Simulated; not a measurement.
# MgGeS3: results and run times by method

The system is a crystal of composition MgGeS3. A relaxation of cell and atoms at the r²SCAN+rVV10 level (5 atoms, 6×6×6 k mesh) needed 27 s, on 2 threads of an Arm Neoverse V1. Every run below took under a minute.

Starting cell: 5 atoms, space group Pm-3m, edges of 4.657 Å, angles of 90°, 20.20 Å³ per atom. Relaxation of cell and atoms, run with an electronic-structure code. Settings: plane waves to 500 eV with PAW; a 6×6×6 k mesh; no spin polarisation. r²SCAN+rVV10 took 27 s on 2 threads of an Arm Neoverse V1. Result: relaxed volume 20.39 Å³/atom, no gap.

Starting cell: 5 atoms, space group Pm-3m, edges of 4.564 Å, angles of 90°, 19.01 Å³ per atom. Relaxation of cell and atoms, run with an electronic-structure code. Further output: fields on a grid. Settings: plane waves to 420 eV with PAW; a 6×6×6 k mesh; no spin polarisation. PBEsol took 9.8 s on 2 threads of an Arm Neoverse V1. Result: relaxed volume 20.20 Å³/atom, no gap.

The r²SCAN+rVV10 run was launched with `dft run input.yaml --threads 2 --pin off --max-ram 2211MiB --backend cpu --events-out ev --progress --plain --runs-dir out`.

Times are wall-clock times, each measured once on a host shared with other jobs, which makes it rough. The program was a development build of December 2026, and later builds may differ in speed. The results hold for the settings shown, and need not be converged.
